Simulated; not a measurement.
How long does PBE0 take for Li18?

Li18 has 18 atoms, and is taken here as neutral and with spin multiplicity 3, which need not be its ground state. A run at the PBE0/def2-TZVP level (252 basis functions) needed 24 s, on 4 threads of an Intel Xeon 6975P-C (Granite Rapids). Every run below took under a minute.

Neighbour distances: Li–Li 2.67 to 3.20 Å. Single points, run with an electronic-structure code. Settings: def2-TZVP (252 functions); unrestricted; no search from other starts. Each run used 4 threads of an Intel Xeon 6975P-C (Granite Rapids).

Method  Energy (hartree)  Wall time  Notes
PBE     −135.04217        14 s       started from an earlier run
r²SCAN  −135.34063        34 s       started from an earlier run
PBE0    −135.10718        24 s

No ratio to PBE is drawn for r²SCAN or PBE0, because of different settings or a start from an earlier run.

The PBE0 run was launched with:
    dft run in.yaml --threads 4 --pin off --events-out ev --progress --plain --max-ram 8704MiB

Times are wall-clock times, each measured once on a shared host, where other jobs can slow it. The times of the program are those of a development build of December 2026. The results hold for the settings shown, and need not be converged.
